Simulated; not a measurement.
What r²SCAN and CCSD(T) cost for BSnHO

BSnHO (SMILES [BH]1[O][Sn]1) has 4 atoms, and is taken here as neutral and with spin multiplicity 1. A run at the CCSD(T)/def2-TZVPP level (126 basis functions) finished in 14 s, on 2 threads of an Arm Neoverse V1. Every run below took under a minute.

Neighbour distances: Sn–O 2.13 Å, B–Sn 2.23 Å, B–O 1.32 Å, B–H 1.20 Å. Single points, computed with an electronic-structure code. Settings: core potential. Hardware for each run: 2 threads of an Arm Neoverse V1.

Method   Basis                       Energy (hartree)  Correlation energy (hartree)  HOMO–LUMO gap (eV)  Dipole (D)  Wall time  Notes
PBE0     def2-TZVPD (142 functions)  −314.91780        –                             2.67                2.25        2.2 s      also forces
CCSD(T)  def2-TZVPP (126 functions)  −314.18925        −0.66124                      –                   –           14 s       6 frozen orbitals

No ratio is drawn from the two times, since the runs differ in settings.

Another geometry was used too. Neighbour distances: Sn–O 2.18 Å, B–Sn 2.23 Å, B–O 1.30 Å, B–H 1.17 Å. Single point, computed with an electronic-structure code. Settings: def2-SVP (59 functions); no search from other starts; core potential. r²SCAN-D4 took 0.93 s on 2 threads of an Arm Neoverse V1. Result: energy −314.92664 hartree.

The CCSD(T)/def2-TZVPP run was launched with:
    dft run input.yaml --threads 2 --pin off --max-ram 4350MiB --events-out events.jsonl --progress --plain --runs-dir runs

Times are wall-clock times, each measured once on a shared host, where other jobs can slow it. The times of the program are those of a development build of December 2026. Unless noted, its times include a search for a lower state from other starts. The results hold for the settings shown, and need not be converged.
